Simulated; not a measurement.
La17O24 at 3 levels of theory: results, times and hardware

The system is a supercell of composition La17O24 with a charge of +1 per cell. A run at the HSE06 level (41 atoms, 1×1×1 shifted k mesh) took 90 s, on 8 threads of an AMD EPYC 7R13 (Zen 3), building on an earlier run.

Cell: 41 atoms, edges of 7.881, 7.881 and 12.376 Å, angles of 90°, 90° and 120°, 16.24 Å³ per atom. Single points with forces, run with an electronic-structure code. Settings: a 1×1×1 shifted k mesh; no spin polarisation. Hardware for each run: 8 threads of an AMD EPYC 7R13 (Zen 3).

Method  Basis                         Gap (eV)  Largest force (eV/Å)  Wall time  Notes
PBE     PAW (an earlier set), 550 eV  0.72      0.014                 8.7 s
r²SCAN  PAW (an earlier set), 500 eV  0.85      0.083                 9.4 s
HSE06   PAW (an earlier set), 420 eV  1.39      0.233                 90 s       started from an earlier run; also populations and analysis of states

No ratio to PBE is drawn for r²SCAN or HSE06, since the runs differ in settings. At one k point in this cell, the results of HSE06 may be off.

The HSE06 run was launched with:
    dft run input.yaml --threads 8 --pin off --max-ram 19783MiB --backend cpu --events-out ev --progress --plain --runs-dir out

Each time is the wall time of a single run on a host shared with other jobs, which makes it rough. The times of the program are those of a development build of December 2026. Gaps lie between the cell's highest filled and lowest empty level on the k mesh. The 1×1×1 mesh is coarse, and a denser one would cost more. Results belong to these settings; their convergence is not shown here.
